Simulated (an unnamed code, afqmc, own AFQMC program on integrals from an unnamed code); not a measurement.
# ZrHOCl2: results and run times by method

ZrHOCl2 has 5 atoms, and is taken here as neutral and with spin multiplicity 4, which need not be its ground state.

Neighbour distances: Zr–Cl 2.58 Å, Zr–O 1.91 Å, O–H 0.96 Å. Single points, run with the unnamed code. Settings: unrestricted; core potential.

| Method | Basis | Energy (hartree) | Correlation energy (hartree) | Wall time | Hardware | Notes |
| --- | --- | --- | --- | --- | --- | --- |
| PBE | def2-TZVP (151 functions) | −1042.94689 | – | 19 s | 2 threads, AMD EPYC 7R13 (Zen 3) |  |
| r²SCAN | def2-TZVP (151 functions) | −1043.31847 | – | 53 s | 2 threads, AMD EPYC 7R13 (Zen 3) |  |
| B3LYP | def2-TZVP (151 functions) | −1043.43435 | – | 20 s | 2 threads, AMD EPYC 7R13 (Zen 3) |  |
| PBE0 | def2-TZVP (151 functions) | −1042.99052 | – | 20 s | 2 threads, AMD EPYC 7R13 (Zen 3) |  |
| ωB97M-V | def2-TZVP (151 functions) | −1043.22798 | – | 55 s | 2 threads, AMD EPYC 7R13 (Zen 3) |  |
| B2PLYP | def2-TZVP (151 functions) | −1042.91555 | – | 25 s | 2 threads, AMD EPYC 7R13 (Zen 3) | 15 frozen orbitals |
| CCSD(T) | def2-TZVPP (185 functions) | −1041.87950 | −0.76049 | 24 s | 1 × NVIDIA H100 + 2 threads, AMD EPYC 7R13 (Zen 3) | 15 frozen orbitals |
| CCSD(T) | def2-QZVPP (308 functions) | −1041.97389 | −0.82349 | 47 s | 1 × NVIDIA H100 + 2 threads, AMD EPYC 7R13 (Zen 3) | 15 frozen orbitals |

No ratio to PBE/def2-TZVP is drawn for the higher levels, because of different hardware or settings or searches for a lower state.

The geometry is the same as above. Single point, computed with afqmc (an in-house AFQMC program). Settings: def2-TZVP (151 functions); unrestricted; 25 correlated electrons; integrals made beforehand. AFQMC/CISD (phaseless, with the CISD trial state; statistical error 0.61 millihartree) result: energy −1041.85674 hartree.

The AFQMC/CISD/def2-TZVP run was launched with `afqmc ham --method phaseless --trial cisd --walkers 400 --populations 10 --least-time 60 --time-step 0.005 --steps-per-block 50 --equilibration-blocks 40 --max-blocks 4000 --target-error 0.0003 --factor-cut 1e-05 --start spin_pure --seed 2012 --release-times 0.24,0.48,0.8,1.2 --release-step 0.04 --release-every 5 --taylor-order 6`.

Each time is the wall time of a single run on a shared host, where other jobs can slow it. Other jobs may have used the GPU too. The times of the unnamed code are those of a development build of December 2026. Unless noted, its times include a search for a lower state from other starts. Results belong to these settings; their convergence is not shown here.
